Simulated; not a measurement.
How long does r²SCAN take for KAl3H9?

The system is a crystal of composition KAl3H9. A run at the r²SCAN level (13 atoms, 10×6×8 k mesh) took 7.6 min, on 1 thread of an Arm Neoverse V2. Every run below took under ten minutes.

Cell: 13 atoms, space group Pmm2, edges of 3.565, 6.764 and 5.799 Å, angles of 90°, 10.76 Å³ per atom. Single points with forces and stress, computed with an electronic-structure code. Settings: no spin polarisation.

Method  Basis        k mesh  Gap (eV)  Pressure (GPa)  Largest force (eV/Å)  Wall time  Hardware                    Notes
PBE     PAW, 420 eV  6×4×4   none      0.0             0.012                 2.6 s      4 threads, Arm Neoverse V2
r²SCAN  PAW, 500 eV  10×6×8  none      −1.5            0.109                 7.6 min    1 thread, Arm Neoverse V2   also bands on a path, DOS, populations and fields on a grid

No ratio is drawn from the two times, since the runs differ in hardware and settings.

The r²SCAN run was launched with:
    dft run input.yaml --threads 1 --pin off --max-ram 2560MiB --backend cpu --events-out ev --progress --plain --runs-dir out

Each time is the wall time of a single run on a host shared with other jobs, which makes it rough. The program was a development build of December 2026, and later builds may differ in speed. Results belong to these settings; their convergence is not shown here.
